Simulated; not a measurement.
Si2HOClF: results and run times by method

Si2HOClF (SMILES F[Si+](Cl)O[SiH]) has 6 atoms, and is taken here with a charge of +1 and with spin multiplicity 1. A run at the r²SCAN-D4/def2-SVP level (87 basis functions) took 4.8 s, on 1 thread of an AMD EPYC (Zen 3). Every run below took under ten seconds.

Neighbour distances: Si–Cl 1.91 Å, Si–F 1.57 Å, Si–O 1.54 to 1.81 Å, Si–H 1.48 Å. Single points, run with an electronic-structure code. Each run used 1 thread of an AMD EPYC (Zen 3).

Method     Basis                    Energy (hartree)  HOMO–LUMO gap (eV)  Wall time  Notes
r²SCAN-D4  def2-SVP (87 functions)  −1214.03018       2.82                4.8 s      no search from other starts
HF         STO-3G (38 functions)    −1198.09940       –                   0.83 s

No cost ratio is given, since the runs differ in settings.

The r²SCAN-D4/def2-SVP run was launched with:
    dft run input.yaml --threads 1 --pin off --max-ram 2610MiB --events-out events.jsonl --progress --plain --runs-dir runs

Times are wall-clock times, each measured once on a shared host, where other jobs can slow it. The program was a development build of December 2026, and later builds may differ in speed. Unless noted, its times include a search for a lower state from other starts. Results belong to these settings; their convergence is not shown here.
